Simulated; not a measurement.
# Si2PH7O at 8 levels of theory: results, times and hardware

Si2PH7O (SMILES OP[SiH2][SiH3]) has 11 atoms, and is taken here as neutral and with spin multiplicity 1. A run at the CCSD(T)/def2-TZVPP level (255 basis functions) finished in 46 s, on 4 threads of an Intel Xeon Platinum 8488C (Sapphire Rapids).

Neighbour distances include: Si–P 2.26 Å, Si–Si 2.34 Å, P–O 1.66 Å, P–H 1.43 Å. Single points, run with an electronic-structure code. Each run used 4 threads of an Intel Xeon Platinum 8488C (Sapphire Rapids).

| Method | Basis | Energy (hartree) | Correlation energy (hartree) | HOMO–LUMO gap (eV) | Dipole (D) | Wall time | Notes |
| --- | --- | --- | --- | --- | --- | --- | --- |
| PBE-D4 | def2-TZVPP (255 functions) | −999.29861 | – | 4.18 | 0.84 | 1.6 s | also forces |
| r²SCAN-D4 | def2-TZVPP (255 functions) | −999.72047 | – | 4.65 | 0.79 | 2.3 s | also forces |
| PBE0-D4 | def2-TZVPP (255 functions) | −999.38799 | – | 6.19 | – | 1.9 s |  |
| ωB97M-V | def2-TZVPP (255 functions) | −999.73098 | – | 10.10 | 0.79 | 6.0 s | also forces |
| ωB97X-V | def2-TZVPP (255 functions) | −999.66717 | – | 10.53 | – | 4.0 s |  |
| B2PLYP | def2-TZVPP (255 functions) | −999.41454 | – | – | – | 3.3 s | 16 frozen orbitals |
| MP2 | def2-QZVPP (477 functions) | −998.34431 | −0.69938 | – | – | 12 s | 16 frozen orbitals |
| CCSD(T) | def2-TZVPP (255 functions) | −998.35071 | −0.73767 | – | – | 46 s | 16 frozen orbitals |

With matching settings and hardware, r²SCAN-D4/def2-TZVPP took about 1.5 times as long as PBE-D4/def2-TZVPP, and ωB97M-V/def2-TZVPP about 3.9 times. No ratio to PBE-D4/def2-TZVPP is drawn for the other higher levels, since the runs differ in settings.

Neighbour distances at the start include: Si–P 2.23 Å, Si–Si 2.22 Å, P–O 1.65 Å, P–H 1.43 Å. Geometry optimisations, run with an electronic-structure code.

| Method | Basis | Energy (hartree) | Dipole (D) | Wall time | Hardware |
| --- | --- | --- | --- | --- | --- |
| PBE-D4 | def2-SVP (103 functions) | −998.87051 | 0.88 | 4.9 s | 4 threads, Intel Xeon Platinum 8488C (Sapphire Rapids) |
| r²SCAN-D4 | def2-SVP (103 functions) | −999.29598 | 0.78 | 20 s | 2 threads, Intel Xeon Platinum 8488C (Sapphire Rapids) |
| PBE0-D4 | 6-31G* (86 functions) | −999.25443 | 0.75 | 15 s | 1 thread, AMD EPYC 9R45 (Zen 5) |

No ratio to PBE-D4/def2-SVP is drawn for r²SCAN-D4/def2-SVP or PBE0-D4/6-31G*, since the runs differ in hardware and settings.

The CCSD(T)/def2-TZVPP run was launched with `dft run in.yaml --threads 4 --pin off --events-out ev --progress --plain --max-ram 10444MiB`.

Each time is the wall time of a single run on a shared host, where other jobs can slow it. The times of the program are those of a development build of December 2026. Unless noted, its times include a search for a lower state from other starts. The results hold for the settings shown, and need not be converged.
